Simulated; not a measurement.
# C28H30 at 2 levels of theory: results, times and hardware

C28H30 (SMILES C=CC=CC=CC=CC=CC=CC=CC=CC=CC=CC=CC=CC=CC=C) has 58 atoms, and is taken here as neutral and with spin multiplicity 3, which need not be its ground state. A run at the PBE0-D4/def2-TZVP level (1048 basis functions) finished in 27 s, on one NVIDIA H100 GPU and 2 threads of an AMD EPYC 7R13 (Zen 3).

Neighbour distances: C–C 1.36 to 1.44 Å, C–H 1.10 to 1.11 Å. Single points, run with an electronic-structure code. Settings: def2-TZVP (1048 functions); unrestricted; no search from other starts; density fitting. Hardware for each run: one NVIDIA H100 GPU and 2 threads of an AMD EPYC 7R13 (Zen 3).
- PBE-D4 (started from an earlier run): 11 s; energy −1083.84869 hartree
- PBE0-D4: 27 s; energy −1083.92403 hartree

No ratio is drawn from the two times, since the runs differ in settings. ⟨S²⟩ of the unrestricted determinant reaches 2.23, against 2.00 for a pure spin state.

The PBE0-D4 run was launched with `dft run in.yaml --threads 2 --pin off --events-out ev --progress --plain --max-ram 31744MiB --backend cuda --devices 0, --max-vram 18GiB`.

Times are wall-clock times, each measured once on a host shared with other jobs, which makes it rough. Other jobs may have used the GPU too. The times of the program are those of a development build of December 2026. Results belong to these settings; their convergence is not shown here.
